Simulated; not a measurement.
# Timings for Rb2TlAsI6: PBE and r²SCAN

The system is a crystal of composition Rb2TlAsI6. A run at the r²SCAN level (10 atoms, 4×4×4 k mesh) finished in 77 s, on 2 threads of an Intel Xeon Platinum 8259CL (Cascade Lake). Every run below took under five minutes.

Cell: 10 atoms, space group Fm-3m, edges of 8.726 Å, angles of 60°, 46.98 Å³ per atom. Single points with forces, stress, Bader charges and fields on a grid, computed with an electronic-structure code. Settings: plane waves to 500 eV with PAW; a 4×4×4 k mesh; no spin polarisation. Each one ran with 2 threads of an Intel Xeon Platinum 8259CL (Cascade Lake).

| Method | Gap (eV) | Pressure (GPa) | Largest force (eV/Å) | Wall time |
| --- | --- | --- | --- | --- |
| PBE | 0.94 | 0.0 | 0.008 | 63 s |
| r²SCAN | 1.07 | −0.4 | 0.024 | 77 s |

No cost ratio is given, since the runs differ in settings. The gap is 0.13 eV wider with r²SCAN than with PBE.

The r²SCAN run was launched with `dft run input.yaml --threads 2 --pin off --max-ram 4096MiB --backend cpu --events-out ev --progress --plain --runs-dir out`.

Each time is the wall time of a single run on a shared host, where other jobs can slow it. The program was a development build of December 2026, and later builds may differ in speed. Gaps are read on the k mesh, which can miss the band edges. The results hold for the settings shown, and need not be converged.
